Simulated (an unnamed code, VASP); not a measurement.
# CsTlO at 2 levels of theory: results, times and hardware

The system is a crystal of composition CsTlO. A relaxation of cell and atoms at the r²SCAN+rVV10 level (6 atoms, 6×6×4 k mesh) needed 65 s in the unnamed code, on 2 threads of an Arm Neoverse V2.

Starting cell: 6 atoms, space group P4/nmm, edges of 4.558, 4.558 and 7.736 Å, angles of 90°, 26.79 Å³ per atom. Relaxation of cell and atoms, computed with the unnamed code. Settings: plane waves to 500 eV with PAW; a 6×6×4 k mesh; no spin polarisation. r²SCAN+rVV10 took 65 s on 2 threads of an Arm Neoverse V2. Result: relaxed volume 26.50 Å³/atom, gap 1.29 eV.

The cell is the same as at the start above. Single point with forces, stress and fields on a grid, run with VASP 6.6.1. Settings: plane waves to 600 eV with PAW (Cs_sv, O, Tl_d); a 4×4×4 k mesh; no spin polarisation; PBEsol with 1 MPI rank on an Intel Xeon. Result: gap 0.86 eV, pressure 0.1 GPa, largest force 0.025 eV/Å.

The r²SCAN+rVV10 run was launched with `dft run input.yaml --threads 2 --pin off --max-ram 2211MiB --backend cpu --events-out ev --progress --plain --runs-dir out`.

Each time is the wall time of a single run on a shared host, where other jobs can slow it. The unnamed code was a development build of December 2026, and later builds may differ in speed. Gaps are read on the k mesh, which can miss the band edges. The results hold for the settings shown, and need not be converged.
